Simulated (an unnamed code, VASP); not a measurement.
# How long does HSE06 take for MgCu2?

The system is a crystal of composition MgCu2. A run at the HSE06 level (6 atoms, 4×4×4 k mesh) took 9.7 s in the unnamed code, on 8 threads of an Intel Xeon 6975P-C (Granite Rapids).

Cell: 6 atoms, space group Fd-3m, edges of 4.904 Å, angles of 60°, 13.90 Å³ per atom. Single points with forces and stress, run with the unnamed code. Settings: no spin polarisation.
- PBEsol (plane waves to 420 eV with PAW (an earlier set); 4×4×4 mesh): 1.2 s on 3 threads of an Intel Xeon at 2.3 GHz; no gap, pressure 0.9 GPa
- r²SCAN (plane waves to 500 eV with PAW (an earlier set); 10×10×10 mesh): 8.9 s on 4 threads of an Arm Neoverse V2; no gap, pressure 1.3 GPa
- HSE06 (plane waves to 420 eV with PAW (an earlier set); 4×4×4 mesh): 9.7 s on 8 threads of an Intel Xeon 6975P-C (Granite Rapids); no gap, pressure 6.1 GPa

No ratio to PBEsol is drawn for r²SCAN or HSE06, since the runs differ in hardware or settings.

Starting cell: 6 atoms, space group Fd-3m, edges of 4.992 Å, angles of 60°, 14.66 Å³ per atom. Relaxations of cell and atoms, computed with VASP 6.6.1. Settings: plane waves to 600 eV with PAW (Cu, Mg); no spin polarisation.
- PBEsol (12×12×12 mesh): relaxed volume 13.94 Å³/atom, no gap
- r²SCAN (10×10×10 mesh): relaxed volume 14.05 Å³/atom, no gap

The HSE06 run was launched with `dft run input.yaml --threads 8 --pin off --max-ram 22528MiB --backend cpu --events-out ev --progress --plain --runs-dir out`.

Each time is the wall time of a single run on a shared host, where other jobs can slow it. The times of the unnamed code are those of a development build of December 2026. Results belong to these settings; their convergence is not shown here.
